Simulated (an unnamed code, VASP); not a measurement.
# How long does G₀W₀@HSE06 take for Ta2O5?

The system is a periodic cell of composition Ta2O5. A run at the G₀W₀@HSE06 level (7 atoms, 4×4×2 k mesh) took 35 s in the unnamed code, on one NVIDIA H100 GPU and 2 threads of an AMD EPYC 7R13 (Zen 3).

Cell: 7 atoms, space group P1, edges of 3.401, 3.860 and 8.212 Å, angles of 90.7°, 94.9° and 90.1°, 15.34 Å³ per atom. Single points, run with the unnamed code. Settings: no spin polarisation.

| Method | Basis | k mesh | Gap (eV) | Pressure (GPa) | Largest force (eV/Å) | Wall time | Hardware | Notes |
| --- | --- | --- | --- | --- | --- | --- | --- | --- |
| PBE | PAW, 420 eV | 5×4×2 | 2.61 | −0.9 | 0.257 | 2.0 s | 4 threads, Arm Neoverse V2 | also forces and stress |
| r²SCAN | PAW, 500 eV | 6×5×3 | 3.07 | −5.5 | 0.480 | 20 s | 4 threads, Arm Neoverse V2 | also forces, stress and bands on a path |
| HSE06 | PAW, 420 eV | 6×6×2 | 4.01 | −6.3 | 0.695 | 41 s | 1 × NVIDIA H100 + 2 threads, AMD EPYC 7R13 (Zen 3) | also forces, stress, bands on a path and fields on a grid |
| PBE0 | PAW, 420 eV | 6×6×2 | 4.77 | −6.3 | 0.692 | 42 s | 1 × NVIDIA H100 + 2 threads, AMD EPYC 7R13 (Zen 3) | also forces, stress and bands on a path |
| G₀W₀@HSE06 | PAW, 420 eV | 4×4×2 | 4.52 | – | – | 35 s | 1 × NVIDIA H100 + 2 threads, AMD EPYC 7R13 (Zen 3) | 243 empty bands; screening to 100 eV; contour deformation |
| G₀W₀@PBEsol | PAW, 420 eV | 4×4×2 | 4.10 | – | – | 22 s | 1 × NVIDIA H100 + 2 threads, AMD EPYC 7R13 (Zen 3) | 540 empty bands; screening to 170 eV; contour deformation |

No ratio to PBE is drawn for the higher levels, since the runs differ in hardware or settings. The 4.52 eV of G₀W₀@HSE06 is a quasiparticle gap; its starting point has 4.02 eV.

The starting cell is the same as above. Relaxations of cell and atoms, computed with the unnamed code. Settings: an 8×7×4 k mesh; no spin polarisation. Hardware for each run: 4 threads of an Arm Neoverse V2.

| Method | Basis | Relaxed volume (Å³/atom) | Gap (eV) | Wall time |
| --- | --- | --- | --- | --- |
| PBE | PAW, 420 eV | 14.14 | 2.43 | 6.6 min |
| r²SCAN | PAW, 500 eV | 13.81 | 2.88 | 9.3 min |

No ratio is drawn from the two times, since the runs differ in settings.

The cell is the same as at the start above. Single points, computed with VASP 6.6.1. Settings: no spin polarisation.

| Method | Basis | k mesh | Gap (eV) | Pressure (GPa) | Largest force (eV/Å) | Hardware | Notes |
| --- | --- | --- | --- | --- | --- | --- | --- |
| PBE | PAW (O, Ta_pv), 520 eV | 8×7×4 | 2.60 | 0.0 | 0.282 | 1 MPI rank, AMD EPYC 7R43 (Zen 3) | also forces and stress |
| r²SCAN | PAW (O, Ta_pv), 660 eV | 8×6×4 | 2.99 | −4.5 | 0.313 | 1 MPI rank, AMD EPYC (Zen 5) | also forces and stress |
| G₀W₀@PBEsol | PAW (O_GW, Ta_sv_GW), 500 eV | 4×4×2 | 4.08 | – | – | 1 MPI rank, AMD EPYC (Zen 5) | 271 bands; screening to 100 eV; PRECFOCK = Fast |

The 4.08 eV of G₀W₀@PBEsol is a quasiparticle gap; its starting point has 2.53 eV.

Each step of the G₀W₀@PBEsol (VASP) run was launched with `mpirun -np 1 vasp_std > vasp.out`.

Each time is the wall time of a single run on a shared host, where other jobs can slow it. Other jobs may have used the GPU too. The unnamed code was a development build of December 2026, and later builds may differ in speed. Gaps are read on the k mesh, which can miss the band edges. Results belong to these settings; their convergence is not shown here.
